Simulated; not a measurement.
# SiN2H6O at 3 levels of theory: results, times and hardware

SiN2H6O (SMILES NN[SiH2]O) has 10 atoms, and is taken here as neutral and with spin multiplicity 1. A run at the CCSD(T)/def2-SVP level (90 basis functions) finished in 6.6 s, on 1 thread of an Intel Xeon Platinum 8488C (Sapphire Rapids).

Neighbour distances include: Si–O 1.67 Å, Si–N 1.72 Å, N–N 1.43 Å, Si–H 1.48 to 1.49 Å. Single points, run with an electronic-structure code. Each one ran with 1 thread of an Intel Xeon Platinum 8488C (Sapphire Rapids).

| Method | Basis | Energy (hartree) | Correlation energy (hartree) | Wall time | Notes |
| --- | --- | --- | --- | --- | --- |
| MP2 | def2-TZVPP (219 functions) | −477.10981 | −0.79506 | 6.0 s | 8 frozen orbitals |
| CCSD(T) | def2-SVP (90 functions) | −476.65683 | −0.68457 | 6.6 s | 8 frozen orbitals |

No ratio is drawn from the two times, since the runs differ in settings.

Another geometry was used too. Neighbour distances include: Si–O 1.63 Å, Si–N 1.73 Å, N–N 1.43 Å, Si–H 1.46 Å. Single point, computed with an electronic-structure code. Settings: def2-SVP (90 functions); no search from other starts. r²SCAN-D4 took 1.7 s on 1 thread of an Intel Xeon Platinum 8488C (Sapphire Rapids). Result: energy −477.48118 hartree.

The CCSD(T)/def2-SVP run was launched with `dft run input.yaml --threads 1 --pin off --max-ram 2610MiB --events-out events.jsonl --progress --plain --runs-dir runs`.

Times are wall-clock times, each measured once on a host shared with other jobs, which makes it rough. The program was a development build of December 2026, and later builds may differ in speed. Unless noted, its times include a search for a lower state from other starts. The results hold for the settings shown, and need not be converged.
